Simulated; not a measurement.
# How long does PBE-QIDH take for SnSi4H12?

SnSi4H12 has 17 atoms, and is taken here with a charge of −1 and with spin multiplicity 2. A run at the PBE-QIDH/def2-TZVPD level (336 basis functions) needed 4.9 s, on one NVIDIA H100 GPU and 2 threads of an AMD EPYC 7R13 (Zen 3), building on an earlier run.

Neighbour distances: Sn–Si 2.59 Å, Si–H 1.49 Å. Single points, computed with an electronic-structure code. Settings: def2-TZVPD (336 functions); unrestricted; no search from other starts; core potential. Hardware for each run: one NVIDIA H100 GPU and 2 threads of an AMD EPYC 7R13 (Zen 3).

| Method | Energy (hartree) | Wall time | Notes |
| --- | --- | --- | --- |
| PBE-D4 | −1378.90561 | 2.6 s | started from an earlier run |
| PBE0-D4 | −1379.03322 | 4.4 s |  |
| PBE-QIDH | −1378.45832 | 4.9 s | 24 frozen orbitals; started from an earlier run |

No ratio to PBE-D4 is drawn for PBE0-D4 or PBE-QIDH, because of different settings or a start from an earlier run. The highest filled level lies above zero in at least one run, where the extra charge is then held only by the finite basis.

The PBE-QIDH run was launched with `dft run in.yaml --threads 2 --pin off --events-out ev --progress --plain --max-ram 31744MiB --backend cuda --devices 0, --max-vram 18GiB`.

Times are wall-clock times, each measured once on a shared host, where other jobs can slow it. Other jobs may have used the GPU too. The program was a development build of December 2026, and later builds may differ in speed. Results belong to these settings; their convergence is not shown here.
